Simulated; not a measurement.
# Sn2S4 at 4 levels of theory: results, times and hardware

The system is a slab of composition Sn2S4. A run at the HSE06 level (6 atoms, 6×6×1 k mesh) finished in 45 s, on 4 threads of an Intel Xeon at 2.3 GHz. Every run below took under five minutes.

Starting cell: 6 atoms, edges of 3.667, 3.667 and 43.533 Å, angles of 90°, 90° and 120°. Relaxations of the atoms and part of the cell, computed with an electronic-structure code. Settings: a 9×9×1 k mesh; no spin polarisation.

| Method | Basis | Gap (eV) | Wall time | Hardware | Notes |
| --- | --- | --- | --- | --- | --- |
| LDA | PAW, 420 eV | 1.46 | 52 s | 2 threads, Intel Xeon Platinum 8259CL (Cascade Lake) |  |
| PBE-D3(BJ) | PAW, 420 eV | 1.58 | 36 s | 2 threads, AMD EPYC 7R43 (Zen 3) | also fields on a grid |
| r²SCAN | PAW, 500 eV | 2.00 | 3.4 min | 2 threads, Intel Xeon Platinum 8259CL (Cascade Lake) |  |

No ratio to PBE-D3(BJ) is drawn for r²SCAN, since the runs differ in hardware and settings.

Another structure of this composition: 6 atoms, edges of 3.651, 3.651 and 25.013 Å, angles of 90°, 90° and 120°. Single point, computed with an electronic-structure code. Settings: plane waves to 420 eV with PAW (an earlier set); a 6×6×1 k mesh; no spin polarisation. HSE06 took 45 s on 4 threads of an Intel Xeon at 2.3 GHz. Result: gap 2.38 eV.

The HSE06 run was launched with `dft run input.yaml --threads 4 --pin off --max-ram 6144MiB --backend cpu --events-out ev --progress --plain --runs-dir out`.

Each time is the wall time of a single run on a shared host, where other jobs can slow it. The times of the program are those of a development build of December 2026. Gaps lie between the cell's highest filled and lowest empty level on the k mesh. Results belong to these settings; their convergence is not shown here.
